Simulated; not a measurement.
# Timings for CH3ClSi3: MP2 and CCSD(T)

CH3ClSi3 has 8 atoms, and is taken here as neutral and with spin multiplicity 1. A run at the CCSD(T)/def2-SVP level (101 basis functions) needed 4.8 s, on 2 threads of an Arm Neoverse V1. Every run below took under ten seconds.

Neighbour distances include: Si–Cl 2.09 Å, Si–Si 2.26 to 2.31 Å, Si–C 1.83 to 2.10 Å, Si–H 1.49 Å. Single points, run with an electronic-structure code. Hardware for each run: 2 threads of an Arm Neoverse V1.
- MP2 (def2-TZVPP, 241 functions; 21 frozen orbitals): 6.9 s; energy −1366.61083 hartree, correlation energy −0.68722 hartree
- CCSD(T) (def2-SVP, 101 functions; 21 frozen orbitals): 4.8 s; energy −1366.02576 hartree, correlation energy −0.61098 hartree

No cost ratio is given, since the runs differ in settings.

The CCSD(T)/def2-SVP run was launched with `dft run input.yaml --threads 2 --pin off --max-ram 4350MiB --events-out events.jsonl --progress --plain --runs-dir runs`.

Each time is the wall time of a single run on a shared host, where other jobs can slow it. The program was a development build of December 2026, and later builds may differ in speed. Unless noted, its times include a search for a lower state from other starts. The results hold for the settings shown, and need not be converged.
